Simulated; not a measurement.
# CH8SSi3: results and run times by method

CH8SSi3 (SMILES C1[SiH2][SiH2]S[SiH2]1) has 13 atoms, and is taken here as neutral and with spin multiplicity 1. A run at the CCSD(T)/def2-TZVPP level (311 basis functions) needed 7.9 min, on 4 threads of an Intel Xeon Platinum 8259CL (Cascade Lake). Every run below took under ten minutes.

Neighbour distances include: Si–S 2.14 to 2.15 Å, Si–Si 2.35 Å, Si–C 1.87 to 1.88 Å, Si–H 1.49 Å. Single points, computed with an electronic-structure code. Each one ran with 4 threads of an Intel Xeon Platinum 8259CL (Cascade Lake).

| Method | Basis | Energy (hartree) | Correlation energy (hartree) | HOMO–LUMO gap (eV) | Dipole (D) | Wall time | Notes |
| --- | --- | --- | --- | --- | --- | --- | --- |
| LDA | def2-TZVPP (311 functions) | −1304.45053 | – | 4.70 | – | 2.3 s |  |
| BLYP-D4 | def2-TZVPP (311 functions) | −1309.69319 | – | 4.85 | – | 3.5 s |  |
| B97M-V | def2-TZVPP (311 functions) | −1309.39875 | – | 5.36 | – | 13 s |  |
| r²SCAN-D4 | def2-TZVPP (311 functions) | −1309.58930 | – | 5.38 | 1.81 | 8.0 s | also forces |
| CAM-B3LYP-D4 | def2-TZVPP (311 functions) | −1309.72549 | – | 9.10 | – | 8.0 s |  |
| HSE06-D4 | def2-TZVPP (311 functions) | −1309.14417 | – | 6.04 | – | 8.0 s |  |
| PBE0-D4 | def2-TZVPP (311 functions) | −1309.17510 | – | 6.81 | – | 6.5 s |  |
| B2PLYP | def2-TZVPP (311 functions) | −1309.17994 | – | – | – | 11 s | 21 frozen orbitals |
| MP2 | def2-QZVPP (577 functions) | −1307.79554 | −0.76954 | – | – | 40 s | 21 frozen orbitals |
| RPA@PBE | def2-TZVPP (311 functions) | −1308.21382 | −1.30106 | – | – | 9.0 s | 21 frozen orbitals |
| CCSD(T) | def2-TZVPP (311 functions) | −1307.80959 | −0.82317 | – | – | 7.9 min | 21 frozen orbitals |

On like hardware and at like settings, B2PLYP/def2-TZVPP took about 4.5 times as long as LDA/def2-TZVPP, RPA@PBE/def2-TZVPP about 3.9 times and CCSD(T)/def2-TZVPP about 210 times. No ratio to LDA/def2-TZVPP is drawn for r²SCAN-D4/def2-TZVPP or MP2/def2-QZVPP, since the runs differ in settings.

The CCSD(T)/def2-TZVPP run was launched with `dft run in.yaml --threads 4 --pin off --events-out ev --progress --plain --max-ram 10444MiB`.

Each time is the wall time of a single run on a shared host, where other jobs can slow it. The times of the program are those of a development build of December 2026. Unless noted, its times include a search for a lower state from other starts. The results hold for the settings shown, and need not be converged.
